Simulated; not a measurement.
Ga6As6H18: results and run times by method

Ga6As6H18 has 30 atoms, and is taken here as neutral and with spin multiplicity 1. A run at the RPA@PBE/def2-SVP level (474 basis functions) needed 17 s, on one NVIDIA H100 GPU and 2 threads of an AMD EPYC 7R13 (Zen 3), building on an earlier run. Every run below took under a minute.

Neighbour distances: Ga–As 2.45 to 2.52 Å, As–H 1.52 to 1.53 Å, Ga–H 1.58 to 1.59 Å. Single points, computed with an electronic-structure code. Each run used one NVIDIA H100 GPU and 2 threads of an AMD EPYC 7R13 (Zen 3).

Method          Basis                      Energy (hartree)  Correlation energy (hartree)  HOMO–LUMO gap (eV)  Dipole (D)  Wall time  Notes
PBE-D3(BJ)-ATM  def2-SVP (474 functions)   −24968.55744      –                             –                   –           8.0 s      density fitting
r²SCAN-D4       def2-TZVP (684 functions)  −24975.37676      –                             4.28                6.58        9.0 s      no search from other starts; density fitting; started from an earlier run; also forces
HF              STO-3G (234 functions)     −24672.05181      –                             12.54               –           6.0 s      no search from other starts
PBE0-D4         def2-SVP (474 functions)   −24969.23927      –                             5.67                –           6.5 s      no search from other starts; density fitting; started from an earlier run
MP2             def2-SVP (474 functions)   −24955.02041      −2.79446                      –                   –           11 s       108 frozen orbitals; no search from other starts; started from an earlier run
RPA@PBE         def2-SVP (474 functions)   −24956.12459      −4.16435                      –                   –           17 s       108 frozen orbitals; no search from other starts; started from an earlier run

No ratio to PBE-D3(BJ)-ATM/def2-SVP is drawn for the higher levels, since the runs differ in settings.

The RPA@PBE/def2-SVP run was launched with:
    dft run in.yaml --threads 2 --pin off --events-out ev --progress --plain --max-ram 32768MiB --backend cuda --devices 0, --max-vram 18GiB

Times are wall-clock times, each measured once on a shared host, where other jobs can slow it. Other jobs may have used the GPU too. The times of the program are those of a development build of December 2026. Unless noted, its times include a search for a lower state from other starts. The results hold for the settings shown, and need not be converged.
